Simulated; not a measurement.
# CH4O2SSi: results and run times by method

CH4O2SSi (SMILES OC(=S)O[SiH3]) has 9 atoms, and is taken here as neutral and with spin multiplicity 1. A run at the CCSD(T)/def2-TZVPP level (233 basis functions) took 2.0 min, on 4 threads of an Arm Neoverse V1.

Neighbour distances include: C–S 1.64 Å, Si–O 1.70 Å, C–O 1.31 to 1.32 Å, Si–H 1.48 Å. Single points, computed with an electronic-structure code. Each one ran with 4 threads of an Arm Neoverse V1.

| Method | Basis | Energy (hartree) | Correlation energy (hartree) | HOMO–LUMO gap (eV) | Dipole (D) | Wall time | Notes |
| --- | --- | --- | --- | --- | --- | --- | --- |
| PBE-D4 | def2-TZVPP (233 functions) | −878.26831 | – | 3.90 | 0.64 | 2.6 s | also forces |
| r²SCAN-D4 | def2-TZVPP (233 functions) | −878.64272 | – | 4.33 | 0.70 | 5.5 s | also forces |
| B3LYP-D4 | def2-TZVPP (233 functions) | −878.83915 | – | 5.61 | 0.54 | 4.6 s | also forces |
| PBE0-D4 | def2-TZVPP (233 functions) | −878.32562 | – | 6.09 | – | 3.2 s |  |
| ωB97X-V | def2-TZVPP (233 functions) | −878.61702 | – | 10.67 | – | 8.0 s |  |
| B2PLYP | def2-TZVPP (233 functions) | −878.41092 | – | – | – | 6.0 s | 13 frozen orbitals |
| MP2 | def2-QZVPP (431 functions) | −877.55492 | −0.99302 | – | – | 20 s | 13 frozen orbitals |
| CCSD(T) | def2-TZVPP (233 functions) | −877.52717 | −0.99437 | – | – | 2.0 min | 13 frozen orbitals |

On like hardware and at like settings, r²SCAN-D4/def2-TZVPP took about 2.2 times as long as PBE-D4/def2-TZVPP, and B3LYP-D4/def2-TZVPP about 1.8 times. No ratio to PBE-D4/def2-TZVPP is drawn for the other higher levels, since the runs differ in settings.

The CCSD(T)/def2-TZVPP run was launched with `dft run in.yaml --threads 4 --pin off --events-out ev --progress --plain --max-ram 10444MiB`.

Each time is the wall time of a single run on a shared host, where other jobs can slow it. The program was a development build of December 2026, and later builds may differ in speed. Unless noted, its times include a search for a lower state from other starts. Results belong to these settings; their convergence is not shown here.
